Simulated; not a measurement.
# How long does CCSD(T) take for C2LiSe?

C2LiSe (SMILES [Li][C+]=C=[Se]) has 4 atoms, and is taken here with a charge of +1 and with spin multiplicity 1. A run at the CCSD(T)/def2-TZVPP level (129 basis functions) took 23 s, on 2 threads of an Arm Neoverse V2. Every run below took under a minute.

Neighbour distances: C–Se 1.71 Å, C–C 1.28 Å, Li–C 2.02 Å. Single points, computed with an electronic-structure code. Hardware for each run: 2 threads of an Arm Neoverse V2.
- PBE0 (def2-TZVPD, 148 functions; also forces): 4.5 s; energy −2484.53579 hartree, HOMO–LUMO gap 1.40 eV
- CCSD(T) (def2-TZVPP, 129 functions; 11 frozen orbitals): 23 s; energy −2483.32572 hartree, correlation energy −0.61457 hartree

No ratio is drawn from the two times, since the runs differ in settings.

Another geometry was used too. Neighbour distances: C–Se 1.75 Å, C–C 1.25 Å, Li–C 1.99 Å. Single point, computed with an electronic-structure code. Settings: def2-SVP (69 functions); no search from other starts. r²SCAN-D4 took 6.9 s on 2 threads of an Arm Neoverse V2. Result: energy −2484.49363 hartree.

The CCSD(T)/def2-TZVPP run was launched with `dft run input.yaml --threads 2 --pin off --max-ram 4350MiB --events-out events.jsonl --progress --plain --runs-dir runs`.

Each time is the wall time of a single run on a host shared with other jobs, which makes it rough. The program was a development build of December 2026, and later builds may differ in speed. Unless noted, its times include a search for a lower state from other starts. Results belong to these settings; their convergence is not shown here.
